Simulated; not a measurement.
# CH3OSi at 6 levels of theory: results, times and hardware

CH3OSi has 6 atoms, and is taken here as neutral and with spin multiplicity 2. A run at the CCSD(T)/def2-TZVPP level (146 basis functions) finished in 54 s, on 2 threads of an Arm Neoverse V2. Every run below took under a minute.

Neighbour distances: Si–O 1.66 Å, Si–C 1.84 Å, O–H 0.96 Å, C–H 1.09 Å. Single points, computed with an electronic-structure code. Settings: def2-TZVPP (146 functions); unrestricted. Each one ran with 2 threads of an Arm Neoverse V2.

| Method | Energy (hartree) | Correlation energy (hartree) | Wall time | Notes |
| --- | --- | --- | --- | --- |
| PBE-D4 | −404.35381 | – | 2.9 s |  |
| r²SCAN-D4 | −404.54589 | – | 7.5 s |  |
| B3LYP-D4 | −404.66372 | – | 3.5 s |  |
| PBE0-D4 | −404.38212 | – | 3.6 s |  |
| ωB97M-V | −404.57051 | – | 11 s |  |
| CCSD(T) | −403.96829 | −0.53011 | 54 s | 7 frozen orbitals |

No ratio to PBE-D4 is drawn for the higher levels, because of different settings or searches for a lower state. ⟨S²⟩ of the unrestricted determinant reaches 1.01, against 0.75 for a pure spin state.

The CCSD(T) run was launched with `dft run in.yaml --threads 2 --pin off --events-out ev --progress --plain --max-ram 4352MiB`.

Each time is the wall time of a single run on a host shared with other jobs, which makes it rough. The program was a development build of December 2026, and later builds may differ in speed. Unless noted, its times include a search for a lower state from other starts. Results belong to these settings; their convergence is not shown here.
